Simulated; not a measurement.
# Timings for Si2NCl: PBE0 and CCSD(T)

Si2NCl (SMILES [Si][N][Si]Cl) has 4 atoms, and is taken here as neutral and with spin multiplicity 3, which need not be its ground state. A run at the CCSD(T)/def2-TZVPP level (157 basis functions) needed 2.4 min, on 1 thread of an Arm Neoverse V1. Every run below took under five minutes.

Neighbour distances: Si–Cl 2.07 Å, Si–N 1.62 to 1.65 Å. Single points, computed with an electronic-structure code. Settings: unrestricted. Each run used 1 thread of an Arm Neoverse V1.

| Method | Basis | Energy (hartree) | Correlation energy (hartree) | Dipole (D) | Wall time | Notes |
| --- | --- | --- | --- | --- | --- | --- |
| PBE0 | def2-TZVPD (169 functions) | −1093.50408 | – | 1.23 | 16 s | also forces |
| CCSD(T) | def2-TZVPP (157 functions) | −1092.46795 | −0.61260 | – | 2.4 min | 16 frozen orbitals |

No ratio is drawn from the two times, since the runs differ in settings. ⟨S²⟩ of the unrestricted determinant reaches 2.16, against 2.00 for a pure spin state.

The CCSD(T)/def2-TZVPP run was launched with `dft run input.yaml --threads 1 --pin off --max-ram 2610MiB --events-out events.jsonl --progress --plain --runs-dir runs`.

Each time is the wall time of a single run on a shared host, where other jobs can slow it. The times of the program are those of a development build of December 2026. Unless noted, its times include a search for a lower state from other starts. The results hold for the settings shown, and need not be converged.
